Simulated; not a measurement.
# Timings for BSi2H3F: HF and r²SCAN

BSi2H3F has 7 atoms, and is taken here as neutral and with spin multiplicity 2. A run at the r²SCAN-D4/def2-SVP level (79 basis functions) needed 4.2 s, on 1 thread of an Intel Xeon 6975P-C (Granite Rapids).

Neighbour distances: Si–F 1.72 Å, B–Si 1.97 Å, B–H 1.20 to 1.25 Å. No bond of normal length joins BSiH3F and Si, which come within 2.14 Å. Single points, run with an electronic-structure code. Settings: unrestricted. Hardware for each run: 1 thread of an Intel Xeon 6975P-C (Granite Rapids).

| Method | Basis | Energy (hartree) | Wall time | Notes |
| --- | --- | --- | --- | --- |
| r²SCAN-D4 | def2-SVP (79 functions) | −704.93018 | 4.2 s | no search from other starts |
| HF | STO-3G (31 functions) | −695.15077 | 0.60 s |  |

No ratio is drawn from the two times, since the runs differ in settings. ⟨S²⟩ of the unrestricted determinant reaches 0.98, against 0.75 for a pure spin state.

The r²SCAN-D4/def2-SVP run was launched with `dft run input.yaml --threads 1 --pin off --max-ram 2610MiB --events-out events.jsonl --progress --plain --runs-dir runs`.

Times are wall-clock times, each measured once on a host shared with other jobs, which makes it rough. The times of the program are those of a development build of December 2026. Unless noted, its times include a search for a lower state from other starts. The results hold for the settings shown, and need not be converged.
